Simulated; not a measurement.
# Timings for CH5BOSi: revPBE0 and ωB97X-V

CH5BOSi has 9 atoms, and is taken here with a charge of −1 and with spin multiplicity 2. A run at the ωB97X-V/aug-cc-pVTZ level (303 basis functions) took 2.8 min, on 2 threads of an Arm Neoverse V2. Every run below took under five minutes.

Neighbour distances include: B–Si 2.00 Å, C–O 1.49 Å, B–O 1.33 Å, B–C 1.52 Å. Single point with forces, run with an electronic-structure code. Settings: 6-31++G** (106 functions); unrestricted. revPBE0-D3(BJ) took 13 s on 2 threads of an Arm Neoverse V2. Result: energy −430.52048 hartree.

Another geometry was used too. Neighbour distances include: B–Si 2.02 Å, C–O 1.44 Å, B–O 1.31 Å, B–C 1.52 Å. The geometry need not be a minimum. Single point with forces, run with an electronic-structure code. Settings: aug-cc-pVTZ (303 functions); restricted open-shell. ωB97X-V took 2.8 min on 2 threads of an Arm Neoverse V2. Result: energy −430.58979 hartree.

The ωB97X-V/aug-cc-pVTZ run was launched with `dft run in.yaml --threads 2 --pin off --events-out ev --progress --plain --max-ram 4352MiB`.

Each time is the wall time of a single run on a shared host, where other jobs can slow it. The program was a development build of December 2026, and later builds may differ in speed. Unless noted, its times include a search for a lower state from other starts. Results belong to these settings; their convergence is not shown here.
